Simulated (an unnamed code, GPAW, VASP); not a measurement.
# MgS: results and run times by method

The system is a crystal of composition MgS. A run at the G₀W₀@PBE level (2 atoms, 4×4×4 k mesh) took 12 s in the unnamed code, on 2 threads of an AMD EPYC 7B13 (Zen 3).

Cell: 2 atoms, space group F-43m, edges of 4.003 Å, angles of 60°, 22.69 Å³ per atom. Single points, run with the unnamed code. Settings: no spin polarisation.

| Method | Basis | k mesh | Gap (eV) | Pressure (GPa) | Correlation energy (eV/atom) | Wall time | Hardware | Notes |
| --- | --- | --- | --- | --- | --- | --- | --- | --- |
| PBE | PAW, 420 eV | 6×6×6 | 3.47 | 1.1 | – | 0.48 s | 4 threads, Intel Xeon Platinum 8488C (Sapphire Rapids) | also forces and stress |
| r²SCAN | PAW, 500 eV | 6×6×6 | 4.14 | 0.0 | – | 1.4 s | 2 threads, Arm Neoverse V1 | also forces and stress |
| HSE06 | PAW, 420 eV | 4×4×4 | 4.53 | 0.1 | – | 4.8 s | 4 threads, Intel Xeon Platinum 8488C (Sapphire Rapids) | also forces, stress and fields on a grid |
| PBE0 | PAW, 420 eV | 6×6×6 | 5.21 | 0.0 | – | 24 s | 2 threads, Arm Neoverse V2 | also forces, stress and bands on a path |
| RPA@PBE | norm-conserving potentials, 1143 eV | 4×4×4 | – | – | −10.353 | 2.8 min | 1 × NVIDIA H100 + 2 threads, AMD EPYC 7R13 (Zen 3) | response to 331 eV, extrapolated |
| G₀W₀@HSE06 | PAW, 420 eV | 4×4×4 | 5.58 | – | – | 31 s | 2 threads, AMD EPYC 7B13 (Zen 3) | 170 empty bands; screening to 140 eV; contour deformation |
| G₀W₀@LDA | PAW, 420 eV | 4×4×4 | 4.88 | – | – | 13 s | 2 threads, AMD EPYC 7B13 (Zen 3) | 170 empty bands; screening to 140 eV; contour deformation |
| G₀W₀@PBE | PAW, 420 eV | 4×4×4 | 5.02 | – | – | 12 s | 2 threads, AMD EPYC 7B13 (Zen 3) | 170 empty bands; screening to 140 eV; contour deformation |

No ratio to PBE is drawn for the higher levels, since the runs differ in hardware or settings. From PBE to PBE0 the gap goes from 3.47 to 5.21 eV. The 5.58 eV of G₀W₀@HSE06 is a quasiparticle gap; its starting point has 4.53 eV.

Starting cell: 2 atoms, space group F-43m, edges of 4.007 Å, angles of 60°, 22.74 Å³ per atom. Relaxations of cell and atoms, computed with VASP 6.6.1. Settings: plane waves to 600 eV with PAW (Mg, S); no spin polarisation.

| Method | k mesh | Relaxed volume (Å³/atom) | Gap (eV) | Notes |
| --- | --- | --- | --- | --- |
| PBE | 8×8×8 | 23.06 | 3.38 |  |
| r²SCAN | 8×8×8 | 22.59 | 4.15 |  |
| HF | 4×4×4 | 23.42 | 10.88 |  |
| HSE06 | 6×6×6 | 22.64 | 4.54 | PRECFOCK = Fast |

The cell relaxes to 22.59 Å³ per atom with r²SCAN, against 23.06 with PBE.

The cell is the same as at the start just above. Single points, run with the unnamed code. Settings: no spin polarisation.

| Method | Basis | k mesh | Gap (eV) | Pressure (GPa) | Wall time | Hardware | Notes |
| --- | --- | --- | --- | --- | --- | --- | --- |
| PBE | PAW with unfrozen cores, 200 eV | 4×4×4 | 3.44 | 1.0 | 5.8 s | 1 thread, Intel Xeon at 2.5 GHz (Skylake/Cascade Lake) | also forces and stress |
| PBE0 | PAW, 420 eV | 4×4×4 | 5.22 | −0.1 | 15 s | 1 × NVIDIA H100 + 2 threads, AMD EPYC 7R13 (Zen 3) | also forces, stress and bands on a path |
| G₀W₀@PBEsol | PAW, 420 eV | 6×6×6 | 5.01 | – | 26 s | 1 × NVIDIA H100 + 2 threads, AMD EPYC 7R13 (Zen 3) | 336 empty bands; screening to 220 eV; contour deformation |

No ratio to PBE is drawn for PBE0 or G₀W₀@PBEsol, since the runs differ in hardware and settings. The 5.01 eV of G₀W₀@PBEsol is a quasiparticle gap; its starting point has 3.28 eV. A busy host probably lengthened the run of G₀W₀@PBEsol.

The cell is the same as just above. Single points, computed with GPAW 26.7.0. Settings: no spin polarisation.

| Method | Basis | k mesh | Gap (eV) | Pressure (GPa) | Notes |
| --- | --- | --- | --- | --- | --- |
| PBE | PAW, 600 eV | 7×7×7 | 3.45 | – | also stress |
| r²SCAN-D4 | PAW, 800 eV | 8×8×8 | 4.13 | −0.6 | also stress |
| G₀W₀@PBEsol | PAW, 600 eV | 4×4×4 | 5.05 | – | screening to 250 eV, extrapolated; plasmon pole |

No ratio to PBE is drawn for r²SCAN-D4 or G₀W₀@PBEsol, since the runs differ in hardware and settings. The 5.05 eV of G₀W₀@PBEsol is a quasiparticle gap; its starting point has 3.28 eV.

The G₀W₀@PBE run was launched with `dft run input.yaml --threads 2 --pin off --max-ram 3686MiB --backend cpu --events-out ev --progress --plain --runs-dir out`.

Times are wall-clock times, each measured once on a shared host, where other jobs can slow it. Other jobs may have used the GPU too. The unnamed code was a development build of December 2026, and later builds may differ in speed. Gaps are read on the k mesh, which can miss the band edges. Results belong to these settings; their convergence is not shown here.
